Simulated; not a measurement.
# The cost of calculations on ZrH2

ZrH2 has 3 atoms, and is taken here as neutral and with spin multiplicity 7, which need not be its ground state. A run at the CCSD(T)/def2-QZVPP level (141 basis functions) took 27 s, on one NVIDIA H100 GPU and 2 threads of an AMD EPYC 7R13 (Zen 3). Every run below took under a minute.

Neighbour distances: Zr–H 1.97 Å. Single points, run with an electronic-structure code. Settings: unrestricted; core potential.

| Method | Basis | Energy (hartree) | Correlation energy (hartree) | Wall time | Hardware | Notes |
| --- | --- | --- | --- | --- | --- | --- |
| BLYP | def2-TZVP (52 functions) | −47.82791 | – | 11 s | 1 thread, Arm Neoverse V2 |  |
| PBE | def2-TZVP (52 functions) | −47.88573 | – | 8.5 s | 1 thread, Arm Neoverse V2 |  |
| r²SCAN | def2-TZVP (52 functions) | −47.90732 | – | 16 s | 1 thread, Arm Neoverse V2 |  |
| HF | def2-TZVP (52 functions) | −47.40647 | – | 0.72 s | 1 thread, Arm Neoverse V2 |  |
| B3LYP | def2-TZVP (52 functions) | −47.88642 | – | 1.7 s | 1 thread, Arm Neoverse V2 |  |
| PBE0 | def2-TZVP (52 functions) | −47.86907 | – | 1.6 s | 1 thread, Arm Neoverse V2 |  |
| ωB97M-V | def2-TZVP (52 functions) | −47.76477 | – | 18 s | 1 thread, Arm Neoverse V2 |  |
| B2PLYP | def2-TZVP (52 functions) | −47.69677 | – | 2.5 s | 1 thread, Arm Neoverse V2 | 4 frozen orbitals |
| RPA@PBE | def2-TZVP (52 functions) | −47.53034 | −0.13407 | 11 s | 1 thread, Arm Neoverse V2 | 4 frozen orbitals |
| CCSD(T) | def2-TZVP (52 functions) | −47.44972 | −0.04325 | 13 s | 1 thread, Arm Neoverse V2 | 4 frozen orbitals |
| CCSD(T) | def2-QZVPP (141 functions) | −47.46900 | −0.05777 | 27 s | 1 × NVIDIA H100 + 2 threads, AMD EPYC 7R13 (Zen 3) | 4 frozen orbitals |
| CCSDT(Q) | def2-TZVP (52 functions) | −47.44999 | −0.04352 | 24 s | 1 thread, Arm Neoverse V2 | 4 frozen orbitals |

No ratio to PBE/def2-TZVP is drawn for the higher levels, because of different hardware or settings or searches for a lower state. CCSDT(Q)/def2-TZVP lies 0.27 millihartree below CCSD(T)/def2-TZVP.

The CCSD(T)/def2-QZVPP run was launched with `dft run in.yaml --threads 2 --pin off --events-out ev --progress --plain --max-ram 16896MiB --backend cuda --devices 0, --max-vram 18GiB`.

Each time is the wall time of a single run on a shared host, where other jobs can slow it. Other jobs may have used the GPU too. The program was a development build of December 2026, and later builds may differ in speed. Unless noted, its times include a search for a lower state from other starts. The results hold for the settings shown, and need not be converged.
